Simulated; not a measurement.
# CH2Na: results and run times by method

CH2Na (SMILES [CH2+][Na]) has 4 atoms, and is taken here with a charge of +1 and with spin multiplicity 1. A run at the CCSD(T)/def2-TZVPP level (91 basis functions) took 1.4 s, on 2 threads of an Arm Neoverse V2. Every run below took under ten seconds.

Neighbour distances: Na–C 2.48 Å, C–H 1.10 Å. Single points, run with an electronic-structure code. Settings: def2-TZVPP (91 functions). Each one ran with 2 threads of an Arm Neoverse V2.

| Method | Energy (hartree) | Correlation energy (hartree) | HOMO–LUMO gap (eV) | Wall time | Notes |
| --- | --- | --- | --- | --- | --- |
| PBE-D4 | −201.08928 | – | – | 0.55 s |  |
| r²SCAN-D4 | −201.20978 | – | – | 1.1 s |  |
| B3LYP-D4 | −201.28980 | – | – | 0.65 s |  |
| PBE0-D4 | −201.11458 | – | 4.50 | 0.55 s |  |
| ωB97M-V | −201.23615 | – | – | 2.2 s |  |
| CCSD(T) | −200.93920 | −0.33261 | – | 1.4 s | 2 frozen orbitals |

At the same numerical settings on the same kind of machine, ωB97M-V took about 2.1 times as long as r²SCAN-D4, and CCSD(T) about 1.3 times. No ratio to r²SCAN-D4 is drawn for B3LYP-D4 or PBE0-D4, because of a very short run.

The CCSD(T) run was launched with `dft run in.yaml --threads 2 --pin off --events-out ev --progress --plain --max-ram 4352MiB`.

Times are wall-clock times, each measured once on a host shared with other jobs, which makes it rough. The program was a development build of December 2026, and later builds may differ in speed. Unless noted, its times include a search for a lower state from other starts. The results hold for the settings shown, and need not be converged.
